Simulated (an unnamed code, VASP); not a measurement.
# Timings for CuGeCl5: PBEsol and r²SCAN

The system is a crystal of composition CuGeCl5. A relaxation of cell and atoms at the r²SCAN+rVV10 level (7 atoms, 6×6×4 k mesh) took 56 s in the unnamed code, on 4 threads of an Intel Xeon Platinum 8259CL (Cascade Lake).

Starting cell: 7 atoms, space group P4/mmm, edges of 4.563, 4.563 and 6.536 Å, angles of 90°, 19.44 Å³ per atom. Relaxation of cell and atoms, run with the unnamed code. Settings: plane waves to 500 eV with PAW; a 6×6×4 k mesh; no spin polarisation. r²SCAN+rVV10 took 56 s on 4 threads of an Intel Xeon Platinum 8259CL (Cascade Lake). Result: relaxed volume 20.09 Å³/atom, no gap.

Another cell: 7 atoms, space group P4/mmm, edges of 4.103, 4.103 and 7.980 Å, angles of 90°, 19.19 Å³ per atom. Single point with forces, stress and fields on a grid, computed with VASP 6.6.1. Settings: plane waves to 600 eV with PAW (Cl, Cu, Ge_d); a 4×4×4 k mesh; no spin polarisation; PBEsol. Result: no gap, pressure 0.0 GPa, largest force 0.007 eV/Å.

The r²SCAN+rVV10 run was launched with `dft run input.yaml --threads 4 --pin off --max-ram 4608MiB --backend cpu --events-out ev --progress --plain --runs-dir out`.

Times are wall-clock times, each measured once on a host shared with other jobs, which makes it rough. The unnamed code was a development build of December 2026, and later builds may differ in speed. Results belong to these settings; their convergence is not shown here.
